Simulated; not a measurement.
# Ca3Co2O6: results and run times by method

The system is a periodic cell of composition Ca3Co2O6. A run at the r²SCAN level (22 atoms, 4×4×4 k mesh) finished in 1.7 min, on 8 threads of an Arm Neoverse V1.

Starting cell: 22 atoms, space group R-3c, edges of 6.269 Å, angles of 92.3°, 11.17 Å³ per atom. Relaxation of cell and atoms, computed with an electronic-structure code. Further output: populations. Settings: plane waves to 420 eV with PAW; a 4×4×4 k mesh; spin-polarised. PBE took 1.7 min on 8 threads of an Arm Neoverse V1. Result: relaxed volume 11.41 Å³/atom, no gap, net moment 8.00 μB.

Another cell: 22 atoms, space group R-3c, edges of 6.260 Å, angles of 92.3°, 11.12 Å³ per atom. Single point with forces, stress and populations, computed with an electronic-structure code. Settings: plane waves to 500 eV with PAW; a 4×4×4 k mesh; spin-polarised. r²SCAN took 1.7 min on 8 threads of an Arm Neoverse V1. Result: gap 0.33 eV, pressure 0.0 GPa.

The r²SCAN run was launched with `dft run input.yaml --threads 8 --pin off --max-ram 22528MiB --backend cpu --events-out ev --progress --plain --runs-dir out`.

Each time is the wall time of a single run on a shared host, where other jobs can slow it. The times of the program are those of a development build of December 2026. With spin, its times can include a search for a lower state. Gaps are read on the k mesh, which can miss the band edges. Results belong to these settings; their convergence is not shown here.
